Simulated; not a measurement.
# The cost of calculations on Ca4Sb2O

The system is a crystal of composition Ca4Sb2O. A run at the HSE06 level (7 atoms, 4×4×4 k mesh) took 78 s, on one NVIDIA H100 GPU and 2 threads of an AMD EPYC 7R13 (Zen 3).

Cell: 7 atoms, space group I4/mmm, edges of 8.793 Å, angles of 149.1°, 149.1° and 44.3°, 25.54 Å³ per atom. Single points with forces and stress, computed with an electronic-structure code. Settings: no spin polarisation.

| Method | Basis | k mesh | Gap (eV) | Pressure (GPa) | Largest force (eV/Å) | Wall time | Hardware | Notes |
| --- | --- | --- | --- | --- | --- | --- | --- | --- |
| PBE | PAW, 420 eV | 8×8×8 | 0.91 | 0.7 | 0.061 | 21 s | 2 threads, Arm Neoverse V1 | also bands on a path |
| r²SCAN | PAW, 500 eV | 6×6×6 | 1.27 | 0.0 | 0.001 | 19 s | 2 threads, Arm Neoverse V1 |  |
| HSE06 | PAW, 420 eV | 4×4×4 | 1.57 | 0.2 | 0.017 | 78 s | 1 × NVIDIA H100 + 2 threads, AMD EPYC 7R13 (Zen 3) | also bands on a path |
| PBE0 | PAW, 420 eV | 4×4×4 | 2.21 | 0.1 | 0.015 | 83 s | 1 × NVIDIA H100 + 2 threads, AMD EPYC 7R13 (Zen 3) | also bands on a path |

No ratio to PBE is drawn for r²SCAN, HSE06 or PBE0, since the runs differ in hardware or settings.

Starting cell: 7 atoms, space group I4/mmm, edges of 8.836 Å, angles of 149.1°, 149.1° and 44.2°, 25.85 Å³ per atom. Relaxation of cell and atoms, run with an electronic-structure code. Settings: plane waves to 500 eV with PAW; an 8×8×8 k mesh; no spin polarisation. r²SCAN took 77 s on 2 threads of an AMD EPYC 7R13 (Zen 3). Result: relaxed volume 25.54 Å³/atom, gap 1.27 eV.

The r²SCAN (relaxation) run was launched with `dft run input.yaml --threads 2 --pin off --max-ram 29491MiB --backend cpu --events-out ev --progress --plain --runs-dir out`.

Times are wall-clock times, each measured once on a host shared with other jobs, which makes it rough. Other jobs may have used the GPU too. The program was a development build of December 2026, and later builds may differ in speed. Gaps are read on the k mesh, which can miss the band edges. Results belong to these settings; their convergence is not shown here.
